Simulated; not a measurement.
# How long does CCSD(T) take for Si2H3Cl2?

Si2H3Cl2 (SMILES [SiH3][Si](Cl)Cl) has 7 atoms, and is taken here as neutral and with spin multiplicity 2. A run at the CCSD(T)/def2-TZVPP level (210 basis functions) needed 50 s, on 4 threads of an Intel Xeon 6975P-C (Granite Rapids).

Neighbour distances: Si–Cl 2.06 Å, Si–Si 2.35 Å, Si–H 1.48 to 1.49 Å. Single points, run with an electronic-structure code. Settings: unrestricted. Each one ran with 4 threads of an Intel Xeon 6975P-C (Granite Rapids).

| Method | Basis | Energy (hartree) | Correlation energy (hartree) | Dipole (D) | Wall time | Notes |
| --- | --- | --- | --- | --- | --- | --- |
| LDA | def2-TZVPP (210 functions) | −1495.97795 | – | – | 0.80 s |  |
| revPBE-D4 | def2-TZVPP (210 functions) | −1501.02385 | – | – | 1.4 s |  |
| B97M-V | def2-TZVPP (210 functions) | −1500.90525 | – | – | 4.7 s |  |
| r²SCAN-D4 | def2-TZVPP (210 functions) | −1501.18288 | – | 1.43 | 3.0 s | also forces |
| BHLYP-D4 | def2-TZVPP (210 functions) | −1501.30319 | – | – | 3.2 s |  |
| HSE06-D4 | def2-TZVPP (210 functions) | −1500.72406 | – | – | 2.6 s |  |
| PBE0-D4 | def2-TZVPP (210 functions) | −1500.75302 | – | – | 2.5 s |  |
| B2PLYP | def2-TZVPP (210 functions) | −1500.78603 | – | – | 2.9 s | 20 frozen orbitals |
| MP2 | def2-QZVPP (370 functions) | −1499.42437 | −0.65473 | – | 9.0 s | 20 frozen orbitals |
| RPA@PBE | def2-TZVPP (210 functions) | −1499.72704 | −1.06173 | – | 2.3 s | 20 frozen orbitals |
| CCSD(T) | def2-TZVPP (210 functions) | −1499.41366 | −0.68744 | – | 50 s | 20 frozen orbitals |

No ratio to LDA/def2-TZVPP is drawn for the higher levels, because of different settings or searches for a lower state.

The CCSD(T)/def2-TZVPP run was launched with `dft run in.yaml --threads 4 --pin off --events-out ev --progress --plain --max-ram 10444MiB`.

Each time is the wall time of a single run on a host shared with other jobs, which makes it rough. The times of the program are those of a development build of December 2026. Unless noted, its times include a search for a lower state from other starts. Results belong to these settings; their convergence is not shown here.
